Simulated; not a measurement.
# What HF and r²SCAN cost for CH3NSi

CH3NSi (SMILES [CH2][Si]#[NH+]) has 6 atoms, and is taken here with a charge of +1 and with spin multiplicity 2. A run at the r²SCAN-D4/def2-SVP level (61 basis functions) took 4.8 s, on 1 thread of an AMD EPYC (Zen 3). Every run below took under ten seconds.

Neighbour distances: Si–N 1.59 Å, Si–C 1.80 Å, N–H 1.02 Å, C–H 1.09 Å. Single points, run with an electronic-structure code. Settings: unrestricted. Each one ran with 1 thread of an AMD EPYC (Zen 3).
- r²SCAN-D4 (def2-SVP, 61 functions; no search from other starts): 4.8 s; energy −383.49859 hartree
- HF (STO-3G, 22 functions): 2.0 s; energy −378.16699 hartree

No cost ratio is given, since the runs differ in settings. ⟨S²⟩ of the unrestricted determinant reaches 1.33, against 0.75 for a pure spin state.

The r²SCAN-D4/def2-SVP run was launched with `dft run input.yaml --threads 1 --pin off --max-ram 2610MiB --events-out events.jsonl --progress --plain --runs-dir runs`.

Each time is the wall time of a single run on a host shared with other jobs, which makes it rough. The times of the program are those of a development build of December 2026. Unless noted, its times include a search for a lower state from other starts. The results hold for the settings shown, and need not be converged.
